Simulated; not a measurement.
# The cost of calculations on C2H4BF

C2H4BF has 8 atoms, and is taken here as neutral and with spin multiplicity 1. A run at the CCSD(T)/def2-TZVPP level (180 basis functions) took 34 s, on 2 threads of an Arm Neoverse V2. Every run below took under a minute.

Neighbour distances: B–F 1.29 Å, C–C 1.50 Å, B–C 1.38 Å, C–H 1.09 Å. Single points, computed with an electronic-structure code. Settings: def2-TZVPP (180 functions). Hardware for each run: 2 threads of an Arm Neoverse V2.
- PBE-D4: 1.2 s; energy −203.13852 hartree
- r²SCAN-D4: 2.7 s; energy −203.27270 hartree
- B3LYP-D4: 1.9 s; energy −203.39944 hartree
- PBE0-D4: 1.7 s; energy −203.15376 hartree, HOMO–LUMO gap 5.55 eV
- ωB97M-V: 6.0 s; energy −203.30348 hartree
- CCSD(T) (4 frozen orbitals): 34 s; energy −202.98527 hartree, correlation energy −0.72638 hartree

On like hardware and at like settings, r²SCAN-D4 took about 2.2 times as long as PBE-D4, ωB97M-V about 4.8 times and CCSD(T) about 27 times.

The CCSD(T) run was launched with `dft run in.yaml --threads 2 --pin off --events-out ev --progress --plain --max-ram 4352MiB`.

Each time is the wall time of a single run on a shared host, where other jobs can slow it. The times of the program are those of a development build of December 2026. Unless noted, its times include a search for a lower state from other starts. The results hold for the settings shown, and need not be converged.
